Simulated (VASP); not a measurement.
# Sb2TeO4: results and run times by method

The system is a crystal of composition Sb2TeO4. A run at the r²SCAN level (7 atoms, 6×6×8 k mesh) finished in 13 min in VASP, with 1 MPI rank on an AMD EPYC (Zen 5).

Cell: 7 atoms, space group P-3m1, edges of 6.127, 6.127 and 4.064 Å, angles of 90°, 90° and 120°, 18.88 Å³ per atom. Single points with forces and stress, computed with VASP 6.6.1. Settings: a 6×6×8 k mesh; no spin polarisation.

| Method | Basis | Gap (eV) | Pressure (GPa) | Largest force (eV/Å) | Wall time | Hardware | Notes |
| --- | --- | --- | --- | --- | --- | --- | --- |
| PBE | PAW (O, Sb, Te), 600 eV | none | −0.2 | 0.060 | 2.9 min | 1 MPI rank, Intel Xeon | also fields on a grid |
| r²SCAN | PAW (O, Sb, Te), 660 eV | none | −4.0 | 0.500 | 13 min | 1 MPI rank, AMD EPYC (Zen 5) |  |

No ratio is drawn from the two times, since the runs differ in hardware and settings. The time of r²SCAN includes a first step with PBE, which took 3.3 min.

Each step of the r²SCAN run was launched with `mpirun -np 1 vasp_std > vasp.out`.

Times are wall-clock times, each measured once on a host shared with other jobs, which makes it rough. Results belong to these settings; their convergence is not shown here.
